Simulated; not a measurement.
# C5H4BNO at 3 levels of theory: results, times and hardware

C5H4BNO (SMILES Bc1coc(C#C)n1) has 12 atoms, and is taken here as neutral and with spin multiplicity 1. A run at the CCSD(T)/def2-SVP level (132 basis functions) took 32 s, on 2 threads of an Arm Neoverse V2.

Neighbour distances include: C–O 1.34 to 1.38 Å, C–N 1.29 to 1.40 Å, C–C 1.21 to 1.42 Å, B–C 1.53 Å. Single points, run with an electronic-structure code. Hardware for each run: 2 threads of an Arm Neoverse V2.

| Method | Basis | Energy (hartree) | Correlation energy (hartree) | Wall time | Notes |
| --- | --- | --- | --- | --- | --- |
| MP2 | def2-TZVPP (304 functions) | −346.97390 | −1.28369 | 11 s | 8 frozen orbitals |
| CCSD(T) | def2-SVP (132 functions) | −346.42895 | −1.13314 | 32 s | 8 frozen orbitals |

No ratio is drawn from the two times, since the runs differ in settings.

Another geometry was used too. Neighbour distances include: C–O 1.34 to 1.36 Å, C–N 1.29 to 1.38 Å, C–C 1.20 to 1.41 Å, B–C 1.53 Å. Single point, run with an electronic-structure code. Settings: def2-SVP (132 functions); no search from other starts. r²SCAN-D4 took 2.3 s on 2 threads of an Arm Neoverse V2. Result: energy −347.19540 hartree, HOMO–LUMO gap 3.86 eV.

The CCSD(T)/def2-SVP run was launched with `dft run input.yaml --threads 2 --pin off --max-ram 5220MiB --events-out events.jsonl --progress --plain --runs-dir runs`.

Times are wall-clock times, each measured once on a shared host, where other jobs can slow it. The program was a development build of December 2026, and later builds may differ in speed. Unless noted, its times include a search for a lower state from other starts. The results hold for the settings shown, and need not be converged.
